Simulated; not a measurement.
# What LDA and CCSD(T) cost for BSiH7O4

BSiH7O4 has 13 atoms, and is taken here as neutral and with spin multiplicity 1. A run at the CCSD(T)/def2-TZVPP level (295 basis functions) needed 8.4 min, on 4 threads of an Arm Neoverse V2. Every run below took under ten minutes.

Neighbour distances: Si–O 1.64 Å, B–O 1.35 to 1.39 Å, Si–H 1.48 to 1.50 Å, O–H 0.96 to 0.97 Å. No bond of normal length joins BH3O3 and SiH4O, which come within 1.85 Å. Single points, computed with an electronic-structure code. Each run used 4 threads of an Arm Neoverse V2.

| Method | Basis | Energy (hartree) | Correlation energy (hartree) | HOMO–LUMO gap (eV) | Dipole (D) | Wall time | Notes |
| --- | --- | --- | --- | --- | --- | --- | --- |
| LDA | def2-TZVPP (295 functions) | −616.18328 | – | 5.77 | – | 1.6 s |  |
| BLYP-D4 | def2-TZVPP (295 functions) | −619.75738 | – | 5.76 | – | 2.5 s |  |
| B97M-V | def2-TZVPP (295 functions) | −619.65388 | – | 6.60 | – | 10 s |  |
| r²SCAN-D4 | def2-TZVPP (295 functions) | −619.62107 | – | 6.85 | 3.40 | 6.0 s | also forces |
| HSE06-D4 | def2-TZVPP (295 functions) | −619.31107 | – | 7.51 | – | 4.2 s |  |
| PBE0-D4 | def2-TZVPP (295 functions) | −619.33345 | – | 8.28 | – | 3.9 s |  |
| ωB97X-V | def2-TZVPP (295 functions) | −619.65355 | – | 12.65 | – | 10 s |  |
| B2PLYP | def2-TZVPP (295 functions) | −619.47474 | – | – | – | 7.0 s | 10 frozen orbitals |
| MP2 | def2-QZVPP (565 functions) | −618.83773 | −1.29238 | – | – | 34 s | 10 frozen orbitals |
| RPA@PBE | def2-TZVPP (295 functions) | −619.33649 | −1.89109 | – | – | 8.0 s | 10 frozen orbitals |
| CCSD(T) | def2-TZVPP (295 functions) | −618.79126 | −1.27135 | – | – | 8.4 min | 10 frozen orbitals |

At the same numerical settings on the same kind of machine, B2PLYP/def2-TZVPP took about 4.4 times as long as LDA/def2-TZVPP, RPA@PBE/def2-TZVPP about 5.0 times and CCSD(T)/def2-TZVPP about 310 times. No ratio to LDA/def2-TZVPP is drawn for r²SCAN-D4/def2-TZVPP or MP2/def2-QZVPP, since the runs differ in settings.

The CCSD(T)/def2-TZVPP run was launched with `dft run in.yaml --threads 4 --pin off --events-out ev --progress --plain --max-ram 11315MiB`.

Times are wall-clock times, each measured once on a host shared with other jobs, which makes it rough. The times of the program are those of a development build of December 2026. Unless noted, its times include a search for a lower state from other starts. The results hold for the settings shown, and need not be converged.
